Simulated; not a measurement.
What PBE and CCSDT(Q) cost for GaAlPH

GaAlPH has 4 atoms, and is taken here with a charge of +1 and with spin multiplicity 2. A run at the CCSDT(Q)/cc-pVTZ level (125 basis functions) needed 42 s, on one NVIDIA H100 GPU and 2 threads of an AMD EPYC 7R13 (Zen 3). Every run below took under a minute.

Neighbour distances: Ga–P 2.37 Å, Al–P 2.11 Å, Al–H 1.58 Å. Single points, run with an electronic-structure code.

Method          Basis                    Energy (hartree)  Correlation energy (hartree)  Wall time  Hardware                                            Notes
BLYP            cc-pVTZ (125 functions)  −2509.09705       –                             9.5 s      1 × NVIDIA H100 + 2 threads, AMD EPYC 7R13 (Zen 3)  unrestricted
PBE             cc-pVTZ (125 functions)  −2508.42960       –                             8.5 s      1 × NVIDIA H100 + 2 threads, AMD EPYC 7R13 (Zen 3)  unrestricted
r²SCAN          cc-pVTZ (125 functions)  −2508.94497       –                             9.5 s      1 × NVIDIA H100 + 2 threads, AMD EPYC 7R13 (Zen 3)  unrestricted
HF              cc-pVTZ (125 functions)  −2506.30401       –                             11 s       1 thread, AMD EPYC 7R13 (Zen 3)                     unrestricted
B3LYP           cc-pVTZ (125 functions)  −2509.10303       –                             8.0 s      1 × NVIDIA H100 + 2 threads, AMD EPYC 7R13 (Zen 3)  unrestricted
PBE0            cc-pVTZ (125 functions)  −2508.51709       –                             3.1 s      1 × NVIDIA H100 + 2 threads, AMD EPYC 7R13 (Zen 3)  unrestricted
ωB97M-V         cc-pVTZ (125 functions)  −2508.87444       –                             8.0 s      1 × NVIDIA H100 + 2 threads, AMD EPYC 7R13 (Zen 3)  unrestricted
B2PLYP          cc-pVTZ (125 functions)  −2508.36391       –                             12 s       1 × NVIDIA H100 + 2 threads, AMD EPYC 7R13 (Zen 3)  24 frozen orbitals; unrestricted
RPA@PBE         cc-pVTZ (125 functions)  −2506.71614       −0.45526                      4.8 s      1 × NVIDIA H100 + 2 threads, AMD EPYC 7R13 (Zen 3)  24 frozen orbitals; unrestricted
SC-NEVPT2(9,9)  cc-pVDZ (68 functions)   −2506.40087       –                             33 s       1 thread, Arm Neoverse V1                           frozen core; restricted open-shell
CCSD(T)         cc-pVTZ (125 functions)  −2506.58436       −0.28035                      17 s       1 × NVIDIA H100 + 2 threads, AMD EPYC 7R13 (Zen 3)  24 frozen orbitals; unrestricted
CCSDT(Q)        cc-pVTZ (125 functions)  −2506.58712       −0.28311                      42 s       1 × NVIDIA H100 + 2 threads, AMD EPYC 7R13 (Zen 3)  24 frozen orbitals; unrestricted

No ratio to PBE/cc-pVTZ is drawn for the higher levels, because of different hardware or settings or searches for a lower state. CCSDT(Q)/cc-pVTZ lies 2.76 millihartree below CCSD(T)/cc-pVTZ.

The CCSDT(Q)/cc-pVTZ run was launched with:
    dft run in.yaml --threads 2 --pin off --events-out ev --progress --plain --max-ram 24576MiB --backend cuda --devices 0, --max-vram 18GiB

Each time is the wall time of a single run on a host shared with other jobs, which makes it rough. Other jobs may have used the GPU too. The program was a development build of December 2026, and later builds may differ in speed. Unless noted, its times include a search for a lower state from other starts. Results belong to these settings; their convergence is not shown here.
